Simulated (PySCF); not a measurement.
What BP86 and PBE0 cost for C2H16GeSi5

C2H16GeSi5 (SMILES C[Si]1(C)[SiH]([SiH3])[GeH2][SiH]1[SiH3]) has 24 atoms, and is taken here as neutral and with spin multiplicity 1. A run at the PBE0/def2-SVP level (230 basis functions) took 22 s in PySCF, on 1 thread of an Arm Neoverse V2.

Neighbour distances include: Ge–Si 2.40 Å, Si–Si 2.32 to 2.39 Å, Si–C 1.91 to 1.92 Å, Ge–H 1.52 Å. Single points, computed with PySCF 2.14.0 (with in-house routines). Settings: def2-SVP (230 functions); density fitting; continuum solvent, dichloromethane. Each one ran with 1 thread of an Arm Neoverse V2.

Method  Energy (hartree)  HOMO–LUMO gap (eV)  Dipole (D)  Wall time
BP86    −3609.94983       4.38                2.23        18 s
PBE0    −3608.58383       6.07                2.09        22 s

With matching settings and hardware, PBE0 took about 1.2 times as long as BP86.

Times are wall-clock times, each measured once on a host shared with other jobs, which makes it rough. Results belong to these settings; their convergence is not shown here.
